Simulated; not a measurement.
# GaSi2PH6 at 4 levels of theory: results, times and hardware

GaSi2PH6 (SMILES [SiH2]1[SiH2][GaH][PH]1) has 10 atoms, and is taken here as neutral and with spin multiplicity 1. A run at the CCSD(T)/def2-SVP level (116 basis functions) needed 11 s, on 2 threads of an Arm Neoverse V2. Every run below took under a minute.

Neighbour distances include: Ga–P 2.33 Å, Ga–Si 2.42 Å, Si–P 2.28 Å, Si–Si 2.36 Å. Single points, computed with an electronic-structure code. Hardware for each run: 2 threads of an Arm Neoverse V2.
- PBE0 (def2-TZVPD, 237 functions; also forces): 15 s; energy −2848.20809 hartree, HOMO–LUMO gap 4.54 eV, dipole 1.08 D
- MP2 (def2-TZVPP, 258 functions; 24 frozen orbitals): 9.6 s; energy −2846.00040 hartree, correlation energy −0.62585 hartree
- CCSD(T) (def2-SVP, 116 functions; 24 frozen orbitals): 11 s; energy −2845.40117 hartree, correlation energy −0.59685 hartree

No ratio to PBE0/def2-TZVPD is drawn for MP2/def2-TZVPP or CCSD(T)/def2-SVP, since the runs differ in settings.

Another geometry was used too. Neighbour distances include: Ga–P 2.39 Å, Ga–Si 2.47 Å, Si–P 2.27 Å, Si–Si 2.41 Å. Single point, run with an electronic-structure code. Settings: def2-SVP (116 functions); no search from other starts. r²SCAN-D4 took 3.3 s on 2 threads of an Arm Neoverse V2. Result: energy −2848.17548 hartree, HOMO–LUMO gap 3.04 eV.

The CCSD(T)/def2-SVP run was launched with `dft run input.yaml --threads 2 --pin off --max-ram 4350MiB --events-out events.jsonl --progress --plain --runs-dir runs`.

Times are wall-clock times, each measured once on a shared host, where other jobs can slow it. The program was a development build of December 2026, and later builds may differ in speed. Unless noted, its times include a search for a lower state from other starts. The results hold for the settings shown, and need not be converged.
